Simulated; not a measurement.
How long does PBE0 take for Cd6S6?

Cd6S6 has 12 atoms, and is taken here with a charge of +1 and with spin multiplicity 2. A run at the PBE0-D4/def2-TZVP level (462 basis functions) finished in 13 s, on one NVIDIA H100 GPU and 2 threads of an AMD EPYC 7R13 (Zen 3). Every run below took under a minute.

Neighbour distances: Cd–Cd 3.19 to 3.59 Å, Cd–S 2.47 to 2.72 Å. Single points, computed with an electronic-structure code. Settings: def2-TZVP (462 functions); unrestricted; no search from other starts; density fitting; core potential. Each run used one NVIDIA H100 GPU and 2 threads of an AMD EPYC 7R13 (Zen 3).

Method      Energy (hartree)  Wall time  Notes
PBE-D4      −3395.04202       8.0 s      started from an earlier run
PBE0-D4     −3395.15619       13 s
r²SCAN0-D4  −3395.94476       15 s       started from an earlier run

No ratio to PBE-D4 is drawn for PBE0-D4 or r²SCAN0-D4, because of different settings or a start from an earlier run.

The PBE0-D4 run was launched with:
    dft run in.yaml --threads 2 --pin off --events-out ev --progress --plain --max-ram 32768MiB --backend cuda --devices 0, --max-vram 18GiB

Times are wall-clock times, each measured once on a shared host, where other jobs can slow it. Other jobs may have used the GPU too. The times of the program are those of a development build of December 2026. Results belong to these settings; their convergence is not shown here.
